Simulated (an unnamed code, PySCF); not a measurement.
# The cost of calculations on CH7AlSi

CH7AlSi (SMILES [AlH2][CH2][SiH3]) has 10 atoms, and is taken here as neutral and with spin multiplicity 1. A run at the CCSD(T)/def2-TZVPP level (213 basis functions) took 18 s in the unnamed code, on 2 threads of an Intel Xeon 6975P-C (Granite Rapids).

Neighbour distances include: Si–C 1.87 Å, Al–C 1.95 Å, Si–H 1.49 Å, Al–H 1.59 Å. Single points, run with the unnamed code. Each one ran with 2 threads of an Intel Xeon 6975P-C (Granite Rapids).

| Method | Basis | Energy (hartree) | Correlation energy (hartree) | HOMO–LUMO gap (eV) | Dipole (D) | Wall time | Notes |
| --- | --- | --- | --- | --- | --- | --- | --- |
| LDA | def2-TZVPP (213 functions) | −571.60146 | – | 4.44 | – | 0.85 s |  |
| BLYP-D4 | def2-TZVPP (213 functions) | −574.23144 | – | 4.59 | – | 1.2 s |  |
| B97M-V | def2-TZVPP (213 functions) | −574.12926 | – | 5.08 | – | 4.6 s |  |
| r²SCAN-D4 | def2-TZVPP (213 functions) | −574.17028 | – | 5.20 | 1.08 | 2.6 s | also forces |
| HSE06-D4 | def2-TZVPP (213 functions) | −573.94742 | – | 5.83 | – | 1.9 s |  |
| PBE0-D4 | def2-TZVPP (213 functions) | −573.96388 | – | 6.59 | – | 1.7 s |  |
| ωB97X-V | def2-TZVPP (213 functions) | −574.15758 | – | 10.82 | – | 4.1 s |  |
| B2PLYP | def2-TZVPP (213 functions) | −573.96979 | – | – | – | 3.0 s | 11 frozen orbitals |
| MP2 | def2-QZVPP (407 functions) | −573.25479 | −0.41930 | – | – | 12 s | 11 frozen orbitals |
| RPA@PBE | def2-TZVPP (213 functions) | −573.53379 | −0.75747 | – | – | 2.8 s | 11 frozen orbitals |
| CCSD(T) | def2-TZVPP (213 functions) | −573.27570 | −0.45862 | – | – | 18 s | 11 frozen orbitals |

At the same numerical settings on the same kind of machine, B2PLYP/def2-TZVPP took about 2.4 times as long as BLYP-D4/def2-TZVPP, RPA@PBE/def2-TZVPP about 2.2 times and CCSD(T)/def2-TZVPP about 14 times. No ratio to BLYP-D4/def2-TZVPP is drawn for r²SCAN-D4/def2-TZVPP or MP2/def2-QZVPP, since the runs differ in settings.

Another geometry was used too. Neighbour distances include: Si–C 1.88 Å, Al–C 1.95 Å, Si–H 1.50 Å, Al–H 1.59 Å. NMR calculations, run with PySCF 2.14.0 (with in-house routines). Settings: pcSseg-2 (220 functions); density fitting. Hardware for each run: 1 thread of an Arm Neoverse V2.

| Method | Mean C shielding (ppm) | Mean H shielding (ppm) | HOMO–LUMO gap (eV) |
| --- | --- | --- | --- |
| PBE | 183.4 | 27.73 | 4.60 |
| B3LYP | 183.8 | 28.14 | 6.14 |

The CCSD(T)/def2-TZVPP run was launched with `dft run in.yaml --threads 2 --pin off --events-out ev --progress --plain --max-ram 4352MiB`.

Times are wall-clock times, each measured once on a host shared with other jobs, which makes it rough. The unnamed code was a development build of December 2026, and later builds may differ in speed. Unless noted, its times include a search for a lower state from other starts. Results belong to these settings; their convergence is not shown here.
